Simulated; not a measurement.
# The cost of calculations on LuRh2Si2

The system is a periodic cell of composition LuRh2Si2. A run at the r²SCAN level (25 atoms, 4×4×4 shifted k mesh) took 33 s, on 8 threads of an Arm Neoverse V2.

Cell: 25 atoms, space group I4/mmm, edges of 8.025 Å, angles of 104.2°, 112.2° and 112.2°, 15.81 Å³ per atom. Single point with forces, stress and fields on a grid, computed with an electronic-structure code. Settings: plane waves to 500 eV with PAW; a 4×4×4 shifted k mesh; no spin polarisation. r²SCAN took 33 s on 8 threads of an Arm Neoverse V2. Result: no gap, pressure 0.0 GPa.

Another cell: 25 atoms, space group I4/mmm, edges of 7.989 Å, angles of 104°, 112.3° and 112.3°, 15.59 Å³ per atom. Single point with forces and stress, run with an electronic-structure code. Settings: plane waves to 420 eV with PAW; a 4×4×4 shifted k mesh; no spin polarisation. PBEsol took 17 s on 8 threads of an Arm Neoverse V2. Result: no gap, pressure 0.0 GPa.

The r²SCAN run was launched with `dft run input.yaml --threads 8 --pin off --max-ram 14336MiB --backend cpu --events-out ev --progress --plain --runs-dir out`.

Times are wall-clock times, each measured once on a shared host, where other jobs can slow it. The times of the program are those of a development build of December 2026. The results hold for the settings shown, and need not be converged.
